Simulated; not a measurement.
# Si2SbF at 2 levels of theory: results, times and hardware

Si2SbF (SMILES [F][Sb]1[Si]#[Si]1) has 4 atoms, and is taken here as neutral and with spin multiplicity 1. A run at the r²SCAN-D4/def2-SVP level (76 basis functions) finished in 1.4 s, on 2 threads of an Intel Xeon at 2.7 GHz. Every run below took under ten seconds.

Neighbour distances: Si–Sb 2.68 Å, Sb–F 2.17 Å, Si–Si 2.34 Å. Single points, run with an electronic-structure code. Hardware for each run: 2 threads of an Intel Xeon at 2.7 GHz.
- r²SCAN-D4 (def2-SVP, 76 functions; no search from other starts; core potential): 1.4 s; energy −918.72197 hartree
- HF (STO-3G, 50 functions): 1.3 s; energy −6920.44425 hartree

No cost ratio is given, since the runs differ in settings.

The r²SCAN-D4/def2-SVP run was launched with `dft run input.yaml --threads 2 --pin off --max-ram 4350MiB --events-out events.jsonl --progress --plain --runs-dir runs`.

Times are wall-clock times, each measured once on a host shared with other jobs, which makes it rough. The program was a development build of December 2026, and later builds may differ in speed. Unless noted, its times include a search for a lower state from other starts. Results belong to these settings; their convergence is not shown here.
